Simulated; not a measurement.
# Al2H4S2F2: results and run times by method

Al2H4S2F2 has 10 atoms, and is taken here as neutral and with spin multiplicity 3, which need not be its ground state. A run at the PBE0/def2-SVPD level (180 basis functions) finished in 47 s, on 2 threads of an Arm Neoverse V2. Every run below took under a minute.

Neighbour distances include: Al–S 2.19 to 2.39 Å, Al–Al 3.00 Å, Al–F 1.67 to 1.84 Å, S–H 1.35 Å. Single point, run with an electronic-structure code. Settings: def2-SVPD (180 functions); unrestricted. PBE0 took 47 s on 2 threads of an Arm Neoverse V2. Result: energy −1482.18393 hartree.

Another geometry was used too. Neighbour distances include: Al–S 2.18 to 2.43 Å, Al–Al 2.96 Å, Al–F 1.64 to 1.83 Å, S–H 1.33 to 1.34 Å. Single point, run with an electronic-structure code. Settings: def2-SVP (120 functions); unrestricted; no search from other starts. r²SCAN-D4 took 6.9 s on 2 threads of an Arm Neoverse V2. Result: energy −1482.66189 hartree.

The PBE0/def2-SVPD run was launched with `dft run input.yaml --threads 2 --pin off --max-ram 5220MiB --events-out events.jsonl --progress --plain --runs-dir runs`.

Times are wall-clock times, each measured once on a host shared with other jobs, which makes it rough. The times of the program are those of a development build of December 2026. Unless noted, its times include a search for a lower state from other starts. The results hold for the settings shown, and need not be converged.
